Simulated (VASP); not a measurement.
# What PBE and r²SCAN cost for In3AlN2

The system is a crystal of composition In3AlN2. A run at the r²SCAN level (6 atoms, 12×12×4 k mesh) finished in 25 min in VASP, with 1 MPI rank on an Intel Xeon.

Cell: 6 atoms, space group P3m1, edges of 3.546, 3.546 and 10.310 Å, angles of 90°, 90° and 120°, 18.72 Å³ per atom. Single points with forces, stress and fields on a grid, computed with VASP 6.6.1. Settings: a 12×12×4 k mesh; no spin polarisation.
- PBE (plane waves to 600 eV with PAW (Al, In_d, N)): 4.6 min with 1 MPI rank on an AMD EPYC (Zen 5); no gap, pressure 0.1 GPa, largest force 0.019 eV/Å
- r²SCAN (plane waves to 660 eV with PAW (Al, In_d, N)): 25 min with 1 MPI rank on an Intel Xeon; no gap, pressure −2.7 GPa, largest force 0.094 eV/Å

No cost ratio is given, since the runs differ in hardware and settings. The time of r²SCAN includes a first step with PBE, which took 6.2 min.

Each step of the r²SCAN run was launched with `mpirun -np 1 vasp_std > vasp.out`.

Each time is the wall time of a single run on a shared host, where other jobs can slow it. The results hold for the settings shown, and need not be converged.
